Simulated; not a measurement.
# Timings for BaCeO3: PBE, HSE06 and more

The system is a crystal of composition BaCeO3. A run at the HSE06 level (5 atoms, 4×4×4 k mesh) needed 46 s, on 4 threads of an AMD EPYC (Zen 3). Every run below took under a minute.

Cell: 5 atoms, space group Pm-3m, edges of 4.468 Å, angles of 90°, 17.84 Å³ per atom. Single points with forces and stress, run with an electronic-structure code. Settings: no spin polarisation.
- PBE (plane waves to 420 eV with PAW; 4×4×4 mesh): 1.1 s on 4 threads of an Intel Xeon Platinum 8175M (Skylake); gap 2.30 eV, pressure 0.0 GPa
- r²SCAN (plane waves to 500 eV with PAW; 6×6×6 mesh; also populations and fields on a grid): 12 s on 4 threads of an AMD EPYC (Zen 3); gap 2.59 eV, pressure −2.0 GPa
- HSE06 (plane waves to 420 eV with PAW; 4×4×4 mesh; also populations and fields on a grid): 46 s on 4 threads of an AMD EPYC (Zen 3); gap 4.23 eV, pressure −3.6 GPa

No ratio to PBE is drawn for r²SCAN or HSE06, since the runs differ in hardware and settings. The gap is 1.93 eV wider with HSE06 than with PBE.

The HSE06 run was launched with `dft run input.yaml --threads 4 --pin off --max-ram 8192MiB --backend cpu --events-out ev --progress --plain --runs-dir out`.

Times are wall-clock times, each measured once on a shared host, where other jobs can slow it. The times of the program are those of a development build of December 2026. Gaps are read on the k mesh, which can miss the band edges. The results hold for the settings shown, and need not be converged.
